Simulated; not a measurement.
# Timings for Cd35PS36: PBE, HSE06 and more

The system is a supercell of composition Cd35PS36 with a charge of +1 per cell. A run at the HSE06 level (72 atoms, 1×1×1 shifted k mesh) took 82 s, on one NVIDIA H100 GPU and 4 threads of an AMD EPYC 7R13 (Zen 3), building on an earlier run. Every run below took under five minutes.

Cell: 72 atoms, edges of 12.492, 12.492 and 13.535 Å, angles of 90°, 90° and 120°, 25.40 Å³ per atom. Single points with forces, run with an electronic-structure code. Settings: a 1×1×1 shifted k mesh; no spin polarisation. Each run used one NVIDIA H100 GPU and 4 threads of an AMD EPYC 7R13 (Zen 3).

| Method | Basis | Gap (eV) | Largest force (eV/Å) | Wall time | Notes |
| --- | --- | --- | --- | --- | --- |
| PBE | PAW (an earlier set), 420 eV | 1.69 | 0.023 | 15 s | started from an earlier run |
| r²SCAN | PAW (an earlier set), 500 eV | 1.91 | 0.193 | 31 s |  |
| HSE06 | PAW (an earlier set), 420 eV | 2.46 | 0.392 | 82 s | started from an earlier run; also populations and analysis of states |

No ratio to PBE is drawn for r²SCAN or HSE06, since the runs differ in settings. From PBE to HSE06 the gap goes from 1.69 to 2.46 eV.

Times are wall-clock times, each measured once on a shared host, where other jobs can slow it. Other jobs may have used the GPU too. The program was a development build of December 2026, and later builds may differ in speed. Gaps lie between the cell's highest filled and lowest empty level on the k mesh. The results hold for the settings shown, and need not be converged.
